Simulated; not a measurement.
# CHF2Ge: results and run times by method

CHF2Ge (SMILES F[C](F)=[GeH-]) has 5 atoms, and is taken here with a charge of −1 and with spin multiplicity 1. A run at the r²SCAN-D4/def2-SVPD level (112 basis functions) took 1.4 s, on 2 threads of an Intel Xeon Platinum 8259CL (Cascade Lake). Every run below took under ten seconds.

Neighbour distances: Ge–C 1.83 Å, C–F 1.40 to 1.42 Å, Ge–H 1.70 Å. Single points, run with an electronic-structure code. Each one ran with 2 threads of an Intel Xeon Platinum 8259CL (Cascade Lake).

| Method | Basis | Energy (hartree) | HOMO–LUMO gap (eV) | Wall time | Notes |
| --- | --- | --- | --- | --- | --- |
| r²SCAN-D4 | def2-SVPD (112 functions) | −2314.83494 | 3.34 | 1.4 s | no search from other starts |
| HF | STO-3G (34 functions) | −2285.58409 | – | 0.20 s |  |

No cost ratio is given, since the runs differ in settings. The highest filled level lies above zero in at least one run, where the extra charge is then held only by the finite basis.

The r²SCAN-D4/def2-SVPD run was launched with `dft run input.yaml --threads 2 --pin off --max-ram 4350MiB --events-out events.jsonl --progress --plain --runs-dir runs`.

Times are wall-clock times, each measured once on a shared host, where other jobs can slow it. The program was a development build of December 2026, and later builds may differ in speed. Unless noted, its times include a search for a lower state from other starts. The results hold for the settings shown, and need not be converged.
